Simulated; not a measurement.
How long does MP2 take for Ca4Te4?

Ca4Te4 has 8 atoms, and is taken here as neutral and with spin multiplicity 1. A run at the MP2/def2-SVP level (200 basis functions) took 11 s, on 4 threads of an Arm Neoverse V1, building on an earlier run.

Neighbour distances: Ca–Te 2.81 to 3.21 Å, Ca–Ca 3.27 to 4.12 Å. Single points, computed with an electronic-structure code. Settings: no search from other starts; core potential; started from an earlier run. Each one ran with 4 threads of an Arm Neoverse V1.

Method     Basis                      Energy (hartree)  Correlation energy (hartree)  HOMO–LUMO gap (eV)  Dipole (D)  Wall time  Notes
PBE-D4     def2-TZVP (344 functions)  −3782.04128       –                             1.26                6.87        14 s       also forces
r²SCAN-D4  def2-TZVP (344 functions)  −3783.23310       –                             1.74                –           24 s
PBE0-D4    def2-TZVP (344 functions)  −3782.30129       –                             2.51                –           33 s
MP2        def2-SVP (200 functions)   −3776.14258       −0.96530                      –                   –           11 s       36 frozen orbitals

No ratio to PBE-D4/def2-TZVP is drawn for r²SCAN-D4/def2-TZVP, PBE0-D4/def2-TZVP or MP2/def2-SVP, since the runs differ in settings.

The MP2/def2-SVP run was launched with:
    dft run in.yaml --threads 4 --pin off --events-out ev --progress --plain --max-ram 4787MiB

Each time is the wall time of a single run on a host shared with other jobs, which makes it rough. The program was a development build of December 2026, and later builds may differ in speed. The results hold for the settings shown, and need not be converged.
